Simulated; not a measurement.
Timings for C5H5FOS: HF and r²SCAN

C5H5FOS (SMILES CSc1occc1F) has 13 atoms, and is taken here as neutral and with spin multiplicity 1. A run at the r²SCAN-D4/def2-SVP level (141 basis functions) finished in 1.9 s, on 4 threads of an Arm Neoverse V1. Every run below took under ten seconds.

Neighbour distances include: C–S 1.75 to 1.82 Å, C–F 1.34 Å, C–O 1.35 Å, C–C 1.36 to 1.41 Å. Single points, run with an electronic-structure code. Hardware for each run: 4 threads of an Arm Neoverse V1.

Method     Basis                     Energy (hartree)  Wall time  Notes
r²SCAN-D4  def2-SVP (141 functions)  −766.13552        1.9 s      no search from other starts
HF         STO-3G (49 functions)     −754.96890        0.20 s

No ratio is drawn from the two times, since the runs differ in settings.

The r²SCAN-D4/def2-SVP run was launched with:
    dft run input.yaml --threads 4 --pin off --max-ram 7830MiB --events-out events.jsonl --progress --plain --runs-dir runs

Times are wall-clock times, each measured once on a shared host, where other jobs can slow it. The program was a development build of December 2026, and later builds may differ in speed. Unless noted, its times include a search for a lower state from other starts. Results belong to these settings; their convergence is not shown here.
